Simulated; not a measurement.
# Timings for CH7BFNOSi: PBE, CCSD(T) and more

CH7BFNOSi (SMILES NBOC[SiH2]F) has 13 atoms, and is taken here as neutral and with spin multiplicity 1. A run at the CCSD(T)/def2-TZVPP level (295 basis functions) took 5.5 s, on one NVIDIA H100 GPU and 2 threads of an AMD EPYC 7R13 (Zen 3). Every run below took under ten seconds.

Neighbour distances include: Si–F 1.60 Å, Si–C 1.88 Å, C–O 1.42 Å, B–O 1.37 Å. Single points, computed with an electronic-structure code. Each run used one NVIDIA H100 GPU and 2 threads of an AMD EPYC 7R13 (Zen 3).

| Method | Basis | Energy (hartree) | Correlation energy (hartree) | HOMO–LUMO gap (eV) | Dipole (D) | Wall time | Notes |
| --- | --- | --- | --- | --- | --- | --- | --- |
| PBE-D4 | def2-TZVPP (295 functions) | −586.26846 | – | 5.90 | 2.47 | 2.1 s | also forces |
| r²SCAN-D4 | def2-TZVPP (295 functions) | −586.58144 | – | 6.65 | 2.47 | 2.3 s | also forces |
| PBE0-D4 | def2-TZVPP (295 functions) | −586.31468 | – | 8.28 | – | 2.1 s |  |
| ωB97M-V | def2-TZVPP (295 functions) | −586.63283 | – | 12.33 | 2.44 | 3.4 s | also forces |
| ωB97X-V | def2-TZVPP (295 functions) | −586.61896 | – | 12.78 | – | 2.6 s |  |
| B2PLYP | def2-TZVPP (295 functions) | −586.43187 | – | – | – | 2.2 s | 10 frozen orbitals |
| MP2 | def2-QZVPP (565 functions) | −585.80054 | −1.17553 | – | – | 4.2 s | 10 frozen orbitals |
| CCSD(T) | def2-TZVPP (295 functions) | −585.77301 | −1.17176 | – | – | 5.5 s | 10 frozen orbitals |

No ratio to PBE-D4/def2-TZVPP is drawn for the higher levels, because of different settings or a GPU on a shared host.

The CCSD(T)/def2-TZVPP run was launched with `dft run in.yaml --threads 2 --pin off --events-out ev --progress --plain --max-ram 22528MiB --backend cuda --devices 0, --max-vram 18GiB`.

Times are wall-clock times, each measured once on a host shared with other jobs, which makes it rough. Other jobs may have used the GPU too. The times of the program are those of a development build of December 2026. Unless noted, its times include a search for a lower state from other starts. The results hold for the settings shown, and need not be converged.
